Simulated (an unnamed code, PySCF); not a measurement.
# What r²SCAN and CCSD(T) cost for C3H6ClGeN

C3H6ClGeN (SMILES CC#[C][GeH]([NH2])[Cl]) has 12 atoms, and is taken here as neutral and with spin multiplicity 1. A run at the CCSD(T)/def2-SVP level (136 basis functions) finished in 25 s in the unnamed code, on 4 threads of an Arm Neoverse V1.

Neighbour distances include: Ge–Cl 2.19 Å, Ge–N 1.83 Å, Ge–C 1.89 Å, C–C 1.23 to 1.45 Å. Single points, run with the unnamed code. Each run used 4 threads of an Arm Neoverse V1.
- MP2 (def2-TZVPP, 298 functions; 18 frozen orbitals): 7.8 s; energy −2707.63873 hartree, correlation energy −1.12870 hartree
- CCSD(T) (def2-SVP, 136 functions; 18 frozen orbitals): 25 s; energy −2706.88257 hartree, correlation energy −0.99422 hartree

No cost ratio is given, since the runs differ in settings.

Another geometry was used too. Neighbour distances include: Ge–Cl 2.10 Å, Ge–N 1.81 Å, Ge–C 1.91 Å, C–C 1.21 to 1.45 Å. TDDFT calculation with polarisability and fields on a grid, run with PySCF 2.14.0 (with in-house routines). Settings: def2-SVPD (193 functions); density fitting; PBE0 (6 singlets and 2 triplets). Result: lowest singlet excitation 5.85 eV, HOMO–LUMO gap 7.28 eV.

Another geometry was used too. Neighbour distances include: Ge–Cl 2.10 Å, Ge–N 1.81 Å, Ge–C 1.90 Å, C–C 1.21 to 1.45 Å. Single point, run with the unnamed code. Settings: def2-SVP (136 functions); no search from other starts. r²SCAN-D4 took 2.0 s on 4 threads of an Arm Neoverse V1. Result: energy −2709.21366 hartree.

The CCSD(T)/def2-SVP run was launched with `dft run input.yaml --threads 4 --pin off --max-ram 7830MiB --events-out events.jsonl --progress --plain --runs-dir runs`.

Each time is the wall time of a single run on a host shared with other jobs, which makes it rough. The times of the unnamed code are those of a development build of December 2026. Unless noted, its times include a search for a lower state from other starts. The results hold for the settings shown, and need not be converged.
